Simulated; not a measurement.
# The cost of calculations on CrH2S2O2

CrH2S2O2 has 7 atoms, and is taken here as neutral and with spin multiplicity 3, which need not be its ground state. A run at the PBE0-D4/def2-TZVP level (193 basis functions) needed 6.5 s, on 4 threads of an AMD EPYC 9R45 (Zen 5).

Neighbour distances: Cr–S 2.00 Å, Cr–O 1.75 Å, O–H 0.98 Å. Single points, computed with an electronic-structure code. Settings: def2-TZVP (193 functions); unrestricted; no search from other starts. Hardware for each run: 4 threads of an AMD EPYC 9R45 (Zen 5).
- PBE-D4 (started from an earlier run): 3.2 s; energy −1991.98496 hartree
- r²SCAN-D4 (started from an earlier run): 7.0 s; energy −1992.53230 hartree
- PBE0-D4: 6.5 s; energy −1991.98318 hartree

No ratio to PBE-D4 is drawn for r²SCAN-D4 or PBE0-D4, because of different settings or a start from an earlier run.

The PBE0-D4 run was launched with `dft run in.yaml --threads 4 --pin off --events-out ev --progress --plain --max-ram 3916MiB`.

Each time is the wall time of a single run on a shared host, where other jobs can slow it. The times of the program are those of a development build of December 2026. Results belong to these settings; their convergence is not shown here.
